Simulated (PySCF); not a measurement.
# How long does HSE06 take for C3H5N2?

C3H5N2 (SMILES C1=C[NH2+]C=N1) has 10 atoms, and is taken here with a charge of +1 and with spin multiplicity 1. A run at the HSE06/def2-TZVP level (185 basis functions) took 17 s in PySCF, on 1 thread of an Arm Neoverse V1. Every run below took under a minute.

Neighbour distances: C–N 1.26 to 1.50 Å, C–C 1.34 Å, N–H 1.04 Å, C–H 1.09 Å. Single points, computed with PySCF 2.14.0 (with in-house routines). Settings: def2-TZVP (185 functions); density fitting. Each run used 1 thread of an Arm Neoverse V1.
- HF: 2.0 s; energy −225.20039 hartree, HOMO–LUMO gap 12.58 eV
- CAM-B3LYP-D3(BJ): 9.1 s; energy −226.48445 hartree, HOMO–LUMO gap 8.76 eV
- HSE06: 17 s; energy −226.34945 hartree, HOMO–LUMO gap 5.44 eV
- PBE0-D3(BJ): 7.3 s; energy −226.33692 hartree, HOMO–LUMO gap 6.23 eV

No ratio to HF is drawn for CAM-B3LYP-D3(BJ), HSE06 or PBE0-D3(BJ), because of a very short run.

Times are wall-clock times, each measured once on a host shared with other jobs, which makes it rough. The results hold for the settings shown, and need not be converged.
